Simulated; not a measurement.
# The cost of calculations on ScN3H6

ScN3H6 has 10 atoms, and is taken here as neutral and with spin multiplicity 3, which need not be its ground state. A run at the r²SCAN-D4/def2-SVP level (103 basis functions) needed 3.9 s, on 2 threads of an Intel Xeon 6975P-C (Granite Rapids). Every run below took under ten seconds.

Neighbour distances: Sc–N 2.30 Å, N–N 1.36 Å, Sc–H 1.78 Å, N–H 1.01 to 1.02 Å. Single points, computed with an electronic-structure code. Settings: unrestricted. Each run used 2 threads of an Intel Xeon 6975P-C (Granite Rapids).

| Method | Basis | Energy (hartree) | Wall time | Notes |
| --- | --- | --- | --- | --- |
| r²SCAN-D4 | def2-SVP (103 functions) | −928.06357 | 3.9 s | no search from other starts |
| HF | STO-3G (39 functions) | −916.72157 | 0.38 s |  |

No ratio is drawn from the two times, since the runs differ in settings.

The r²SCAN-D4/def2-SVP run was launched with `dft run input.yaml --threads 2 --pin off --max-ram 5220MiB --events-out events.jsonl --progress --plain --runs-dir runs`.

Each time is the wall time of a single run on a shared host, where other jobs can slow it. The program was a development build of December 2026, and later builds may differ in speed. Unless noted, its times include a search for a lower state from other starts. Results belong to these settings; their convergence is not shown here.
